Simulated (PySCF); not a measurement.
C5H5OS at 2 levels of theory: results, times and hardware

C5H5OS (SMILES Cc1ccc([S-])o1) has 12 atoms, and is taken here with a charge of −1 and with spin multiplicity 1. An NMR calculation at the PBE0/pcSseg-1 level (151 basis functions) took 21 s in PySCF, on 1 thread of an Arm Neoverse V1.

Neighbour distances: C–S 1.69 Å, C–O 1.37 Å, C–C 1.36 to 1.49 Å, C–H 1.07 to 1.09 Å. NMR calculations with field gradients and a triplet excitation, computed with PySCF 2.14.0 (with in-house routines). Settings: density fitting.

Method   Basis                     Mean C shielding (ppm)  Mean H shielding (ppm)  HOMO–LUMO gap (eV)  Wall time  Hardware                                               Notes
HCTH407  MINI (44 functions)       134.7                   27.92                   3.08                6.2 s      1 thread, Intel Xeon Platinum 8488C (Sapphire Rapids)
PBE0     pcSseg-1 (151 functions)  75.6                    28.34                   4.79                21 s       1 thread, Arm Neoverse V1                              also fields on a grid

No cost ratio is given, since the runs differ in hardware and settings.

Times are wall-clock times, each measured once on a shared host, where other jobs can slow it. The results hold for the settings shown, and need not be converged.
